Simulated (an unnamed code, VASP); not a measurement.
# How long does r²SCAN take for KCeO3?

The system is a crystal of composition KCeO3. A run at the r²SCAN level (5 atoms, 4×4×4 k mesh) took 18 s in the unnamed code, on 1 thread of an AMD EPYC 7R43 (Zen 3).

Cell: 10 atoms, space group Pm-3m, edges of 6.265, 6.265 and 4.430 Å, angles of 90°, 17.38 Å³ per atom. Single point with populations and fields on a grid, computed with VASP 6.6.1. Settings: plane waves to 600 eV with PAW (Ce, K_sv, O); a 4×4×5 k mesh; spin-polarised; PBE+U (U = 5.27 eV on Ce). Result: no gap, pressure 2.7 GPa.

Another cell: 5 atoms, space group Pm-3m, edges of 4.525 Å, angles of 90°, 18.53 Å³ per atom. Single point with forces and stress, run with the unnamed code. Settings: plane waves to 500 eV with PAW; a 4×4×4 k mesh; no spin polarisation. r²SCAN took 18 s on 1 thread of an AMD EPYC 7R43 (Zen 3). Result: no gap, pressure −6.8 GPa.

The r²SCAN run was launched with `dft run input.yaml --threads 1 --pin off --max-ram 2560MiB --backend cpu --events-out ev --progress --plain --runs-dir out`.

Times are wall-clock times, each measured once on a shared host, where other jobs can slow it. The unnamed code was a development build of December 2026, and later builds may differ in speed. Some runs may not have reached the lowest state. The results hold for the settings shown, and need not be converged.
